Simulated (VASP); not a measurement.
# Ga4AsP3: results and run times by method

The system is a periodic cell of composition Ga4AsP3. A run at the HSE06 level (64 atoms, 1×1×1 k mesh) took 25 min in VASP, on one NVIDIA H100 GPU and 1 MPI rank on an AMD EPYC 7R13 (Zen 3).

Cell: 64 atoms, space group P1, edges of 11.001 Å, angles of 90°, 20.80 Å³ per atom. Single points with forces and stress, computed with VASP 6.6.1. Settings: plane waves to 520 eV with PAW (As, Ga_d, P); no spin polarisation.
- PBEsol (1×1×1 shifted mesh): 26 min with 1 MPI rank on a virtual AMD Turin; gap 2.27 eV, pressure 0.0 GPa, largest force 0.030 eV/Å
- HSE06 (1×1×1 mesh; PRECFOCK = Fast): 25 min on one NVIDIA H100 GPU and 1 MPI rank on an AMD EPYC 7R13 (Zen 3); gap 2.17 eV, pressure 1.0 GPa, largest force 0.040 eV/Å

No ratio is drawn from the two times, since the runs differ in hardware and settings. The time of HSE06 includes a first step with PBE, which took 2.9 min. A busy host probably lengthened the run of PBEsol.

Each step of the HSE06 run was launched with `mpirun -np 1 vasp_gam > vasp.out`.

Times are wall-clock times, each measured once on a host shared with other jobs, which makes it rough. Other jobs may have used the GPU too. Gaps are read on the k mesh, which can miss the band edges. Results belong to these settings; their convergence is not shown here.
